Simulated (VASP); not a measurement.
# CrRe3: results and run times by method

The system is a crystal of composition CrRe3. A run at the r²SCAN level (4 atoms, 7×7×7 k mesh) finished in 3.0 min in VASP, with 1 MPI rank on an Intel Xeon. Every run below took under five minutes.

Cell: 4 atoms, space group Pm-3m, edges of 3.864 Å, angles of 90°, 14.42 Å³ per atom. Single points with populations, run with VASP 6.6.1. Settings: spin-polarised.
- PBE (plane waves to 600 eV with PAW (Cr_pv, Re); 5×5×5 mesh): 41 s with 1 MPI rank on an AMD EPYC 7R13 (Zen 3); no gap, pressure −2.6 GPa, net moment 0.01 μB
- PBEsol (plane waves to 600 eV with PAW (Cr_pv, Re); 6×6×6 mesh; total moment held): 82 s with 1 MPI rank on an AMD EPYC (Zen 5); pressure −10.8 GPa, net moment 1.40 μB
- r²SCAN (plane waves to 660 eV with PAW (Cr_pv, Re); 7×7×7 mesh): 3.0 min with 1 MPI rank on an Intel Xeon; no gap, pressure −8.7 GPa, net moment 0.00 μB

No ratio to PBE is drawn for r²SCAN, since the runs differ in hardware and settings. The time of r²SCAN includes a first step with PBE, which took 56 s.

Each step of the r²SCAN run was launched with `mpirun -np 1 vasp_std > vasp.out`.

Times are wall-clock times, each measured once on a shared host, where other jobs can slow it. Some runs may not have reached the lowest state. The results hold for the settings shown, and need not be converged.
